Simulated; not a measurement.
# The cost of calculations on SnSi2HF

SnSi2HF (SMILES F[SiH]=[Sn]=[Si]) has 5 atoms, and is taken here as neutral and with spin multiplicity 3, which need not be its ground state. A run at the r²SCAN-D4/def2-SVP level (81 basis functions) took 4.8 s, on 2 threads of an Intel Xeon Platinum 8259CL (Cascade Lake). Every run below took under ten seconds.

Neighbour distances: Sn–Si 2.53 to 2.54 Å, Si–F 1.65 Å, Si–H 1.47 Å. Single points, run with an electronic-structure code. Settings: unrestricted. Each run used 2 threads of an Intel Xeon Platinum 8259CL (Cascade Lake).

| Method | Basis | Energy (hartree) | Wall time | Notes |
| --- | --- | --- | --- | --- |
| r²SCAN-D4 | def2-SVP (81 functions) | −893.39076 | 4.8 s | no search from other starts; core potential |
| HF | STO-3G (51 functions) | −6632.99555 | 8.7 s |  |

No ratio is drawn from the two times, since the runs differ in settings. ⟨S²⟩ of the unrestricted determinant reaches 2.57, against 2.00 for a pure spin state.

The r²SCAN-D4/def2-SVP run was launched with `dft run input.yaml --threads 2 --pin off --max-ram 4350MiB --events-out events.jsonl --progress --plain --runs-dir runs`.

Times are wall-clock times, each measured once on a shared host, where other jobs can slow it. The times of the program are those of a development build of December 2026. Unless noted, its times include a search for a lower state from other starts. The results hold for the settings shown, and need not be converged.
